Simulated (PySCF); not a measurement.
# Timings for C7H15Al: PBE0 and B3LYP

C7H15Al (SMILES CC[CH2][Al]1[CH2]CC[CH2]1) has 23 atoms, and is taken here as neutral and with spin multiplicity 1. An NMR calculation at the B3LYP/pcSseg-1 level (218 basis functions) needed 37 s in PySCF, on 1 thread of an Arm Neoverse V1.

Neighbour distances: Al–C 1.97 Å, C–C 1.52 to 1.54 Å, C–H 1.10 to 1.11 Å. NMR calculations, run with PySCF 2.14.0 (with in-house routines). Settings: pcSseg-1 (218 functions); density fitting. Each run used 1 thread of an Arm Neoverse V1.

| Method | Mean C shielding (ppm) | Mean H shielding (ppm) | HOMO–LUMO gap (eV) | Wall time | Notes |
| --- | --- | --- | --- | --- | --- |
| B3LYP | 157.9 | 30.42 | 5.86 | 37 s |  |
| PBE0 | 164.2 | 30.32 | 6.27 | 39 s | also field gradients |

No cost ratio is given, since the runs differ in settings.

Each time is the wall time of a single run on a host shared with other jobs, which makes it rough. Results belong to these settings; their convergence is not shown here.
